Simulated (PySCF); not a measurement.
# The cost of calculations on C5H5

C5H5 (SMILES [C-]#CC1CC1) has 10 atoms, and is taken here with a charge of −1 and with spin multiplicity 1. An NMR calculation at the PBE0/pcSseg-1 level (110 basis functions) took 6.2 s in PySCF, on 1 thread of an Arm Neoverse V1.

Neighbour distances: C–C 1.23 to 1.52 Å, C–H 1.08 to 1.10 Å. NMR calculations with field gradients, run with PySCF 2.14.0 (with in-house routines). Settings: pcSseg-1 (110 functions); density fitting. Each one ran with 1 thread of an Arm Neoverse V1.

| Method | Mean C shielding (ppm) | Mean H shielding (ppm) | HOMO–LUMO gap (eV) | Wall time |
| --- | --- | --- | --- | --- |
| PBE0 | 125.1 | 31.50 | 5.59 | 6.2 s |
| ωB97X | 128.7 | 31.62 | 9.93 | 7.6 s |

No cost ratio is given, since the runs differ in settings.

Each time is the wall time of a single run on a host shared with other jobs, which makes it rough. Results belong to these settings; their convergence is not shown here.
